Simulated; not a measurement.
# What PBE and CCSD(T) cost for C2H3F2Si

C2H3F2Si has 8 atoms, and is taken here with a charge of −1 and with spin multiplicity 1. A run at the CCSD(T)/def2-SVP level (89 basis functions) finished in 9.3 s, on 1 thread of an Arm Neoverse V2.

Neighbour distances include: Si–F 1.66 Å, Si–C 1.81 Å, C–C 1.38 Å, Si–H 1.50 Å. Single points, computed with an electronic-structure code. Settings: def2-SVP (89 functions). Each run used 1 thread of an Arm Neoverse V2.

| Method | Energy (hartree) | Correlation energy (hartree) | Wall time | Notes |
| --- | --- | --- | --- | --- |
| BLYP | −566.88652 | – | 1.9 s |  |
| PBE | −566.50191 | – | 1.9 s |  |
| r²SCAN | −566.79032 | – | 4.2 s |  |
| HF | −565.02607 | – | 0.76 s |  |
| B3LYP | −566.96858 | – | 2.3 s |  |
| PBE0-D4 | −566.54453 | – | 2.2 s |  |
| ωB97M-V | −566.84289 | – | 9.6 s |  |
| B2PLYP | −566.58509 | – | 4.2 s | 9 frozen orbitals |
| MP2 | −565.75086 | −0.72479 | 1.1 s | 9 frozen orbitals |
| RPA@PBE | −566.10615 | −1.13250 | 3.6 s | 9 frozen orbitals |
| CCSD(T) | −565.80429 | −0.77822 | 9.3 s | 9 frozen orbitals |

With matching settings and hardware, B2PLYP took about 2.3 times as long as PBE, MP2 about 0.58 times and RPA@PBE about 1.9 times. A ratio under one can come from fewer iterations or a quieter host. No ratio to PBE is drawn for CCSD(T), since the runs differ in settings. MP2 gives 93 % of the correlation energy of CCSD(T).

The CCSD(T) run was launched with `dft run molecule.yaml --threads 1 --pin off --max-ram 3480MiB --events-out events.jsonl --progress --plain --runs-dir runs`.

Times are wall-clock times, each measured once on a host shared with other jobs, which makes it rough. The times of the program are those of a development build of December 2026. Unless noted, its times include a search for a lower state from other starts. The results hold for the settings shown, and need not be converged.
